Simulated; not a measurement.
# CH2Ge at 13 levels of theory: results, times and hardware

CH2Ge has 4 atoms, and is taken here as neutral and with spin multiplicity 3, which need not be its ground state. A run at the B2PLYP/def2-QZVPP level (206 basis functions) finished in 8.5 s, on one NVIDIA H100 GPU and 2 threads of an AMD EPYC 7R13 (Zen 3). Every run below took under a minute.

Neighbour distances: Ge–C 1.83 Å, Ge–H 1.53 Å. Single points, computed with an electronic-structure code. Settings: unrestricted.

| Method | Basis | Energy (hartree) | Correlation energy (hartree) | Wall time | Hardware | Notes |
| --- | --- | --- | --- | --- | --- | --- |
| LDA | cc-pVDZ (51 functions) | −2112.49090 | – | 2.5 s | 1 thread, Intel Xeon Platinum 8488C (Sapphire Rapids) |  |
| PBE | cc-pVDZ (51 functions) | −2115.67492 | – | 4.2 s | 1 thread, Intel Xeon Platinum 8488C (Sapphire Rapids) |  |
| r²SCAN | cc-pVDZ (51 functions) | −2116.01192 | – | 11 s | 1 thread, Intel Xeon Platinum 8488C (Sapphire Rapids) |  |
| HF | cc-pVDZ (51 functions) | −2114.18928 | – | 2.1 s | 1 thread, Intel Xeon Platinum 8488C (Sapphire Rapids) |  |
| B3LYP | cc-pVDZ (51 functions) | −2116.09449 | – | 2.3 s | 1 thread, Intel Xeon Platinum 8488C (Sapphire Rapids) |  |
| PBE0 | cc-pVDZ (51 functions) | −2115.73372 | – | 2.2 s | 1 thread, Intel Xeon Platinum 8488C (Sapphire Rapids) |  |
| ωB97M-V | cc-pVDZ (51 functions) | −2115.90598 | – | 6.5 s | 1 thread, Intel Xeon Platinum 8488C (Sapphire Rapids) |  |
| B2PLYP | cc-pVDZ (51 functions) | −2115.58007 | – | 2.5 s | 1 thread, Intel Xeon Platinum 8488C (Sapphire Rapids) | 15 frozen orbitals |
| B2PLYP | def2-QZVPP (206 functions) | −2115.68733 | – | 8.5 s | 1 × NVIDIA H100 + 2 threads, AMD EPYC 7R13 (Zen 3) | 15 frozen orbitals |
| MP2 | 6-31G* (54 functions) | −2114.23050 | −0.30398 | 3.0 s | 1 thread, Intel Xeon Platinum 8488C (Sapphire Rapids) | 10 frozen orbitals |
| RPA@PBE | cc-pVDZ (51 functions) | −2114.48538 | −0.34828 | 9.0 s | 1 thread, Intel Xeon Platinum 8488C (Sapphire Rapids) | 15 frozen orbitals |
| CCSD | cc-pVDZ (51 functions) | −2114.37656 | −0.18728 | 14 s | 1 thread, Intel Xeon Platinum 8488C (Sapphire Rapids) | 15 frozen orbitals |
| CCSD(T) | cc-pVDZ (51 functions) | −2114.38381 | −0.19453 | 14 s | 1 thread, Intel Xeon Platinum 8488C (Sapphire Rapids) | 15 frozen orbitals |
| CCSDT(Q) | cc-pVDZ (51 functions) | −2114.38773 | −0.19844 | 33 s | 1 thread, Intel Xeon Platinum 8488C (Sapphire Rapids) | 15 frozen orbitals |

No ratio to PBE/cc-pVDZ is drawn for the higher levels, because of different hardware or settings or searches for a lower state. ⟨S²⟩ of the unrestricted determinant reaches 2.69, against 2.00 for a pure spin state. CCSDT(Q)/cc-pVDZ lies 3.92 millihartree below CCSD(T)/cc-pVDZ. The T1 diagnostic reaches 0.077, so coupled cluster is less dependable here than usual.

The B2PLYP/def2-QZVPP run was launched with `dft run in.yaml --threads 2 --pin off --events-out ev --progress --plain --max-ram 24576MiB --backend cuda --devices 0, --max-vram 18GiB`.

Each time is the wall time of a single run on a shared host, where other jobs can slow it. Other jobs may have used the GPU too. The program was a development build of December 2026, and later builds may differ in speed. Unless noted, its times include a search for a lower state from other starts. The results hold for the settings shown, and need not be converged.
